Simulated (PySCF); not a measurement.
# C4H11Si at 2 levels of theory: results, times and hardware

C4H11Si (SMILES CC(C)C[SiH2-]) has 16 atoms, and is taken here with a charge of −1 and with spin multiplicity 1. An NMR calculation at the PBE0/pcSseg-1 level (147 basis functions) took 26 s in PySCF, on 1 thread of an AMD EPYC. Every run below took under a minute.

Neighbour distances: Si–C 1.99 Å, C–C 1.53 Å, Si–H 1.56 Å, C–H 1.10 to 1.11 Å. TDDFT calculation with polarisability, run with PySCF 2.14.0 (with in-house routines). Settings: def2-SVPD (192 functions); density fitting; continuum solvent, dichloromethane. ωB97X-D (6 singlets) took 39 s on 1 thread of an AMD EPYC. Result: lowest singlet excitation 4.45 eV, HOMO–LUMO gap 8.51 eV.

The geometry is the same as above. NMR calculation, computed with PySCF 2.14.0 (with in-house routines). Settings: pcSseg-1 (147 functions); density fitting; continuum solvent, tetrahydrofuran. PBE0 took 26 s on 1 thread of an AMD EPYC. Result: mean C shielding 156.5 ppm, mean H shielding 30.07 ppm, HOMO–LUMO gap 5.63 eV.

Times are wall-clock times, each measured once on a host shared with other jobs, which makes it rough. Results belong to these settings; their convergence is not shown here.
